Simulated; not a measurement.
# Hf7SnO16: results and run times by method

The system is a periodic cell of composition Hf7SnO16. A relaxation of cell and atoms at the r²SCAN level (24 atoms, 4×6×6 k mesh) finished in 27 min, on 8 threads of an Intel Xeon Platinum 8259CL (Cascade Lake).

Starting cell: 24 atoms, space group P1, edges of 10.188, 5.151 and 5.276 Å, angles of 90°, 99.6° and 90°, 11.38 Å³ per atom. Relaxations of cell and atoms, run with an electronic-structure code. Settings: no spin polarisation.

| Method | Basis | k mesh | Relaxed volume (Å³/atom) | Gap (eV) | Wall time | Hardware |
| --- | --- | --- | --- | --- | --- | --- |
| PBE | PAW (an earlier set), 420 eV | 2×4×4 | 11.89 | 3.25 | 2.3 min | 8 threads, AMD EPYC 7R43 (Zen 3) |
| PBEsol | PAW (an earlier set), 420 eV | 4×6×6 | 11.50 | 3.20 | 20 min | 8 threads, AMD EPYC 7R43 (Zen 3) |
| r²SCAN | PAW (an earlier set), 500 eV | 4×6×6 | 11.60 | 4.02 | 27 min | 8 threads, Intel Xeon Platinum 8259CL (Cascade Lake) |

No ratio to PBE is drawn for r²SCAN, since the runs differ in hardware and settings.

The r²SCAN run was launched with `dft run input.yaml --threads 8 --pin off --max-ram 24576MiB --backend cpu --events-out ev --progress --plain --runs-dir out`.

Each time is the wall time of a single run on a shared host, where other jobs can slow it. The program was a development build of December 2026, and later builds may differ in speed. Gaps are read on the k mesh, which can miss the band edges. The results hold for the settings shown, and need not be converged.
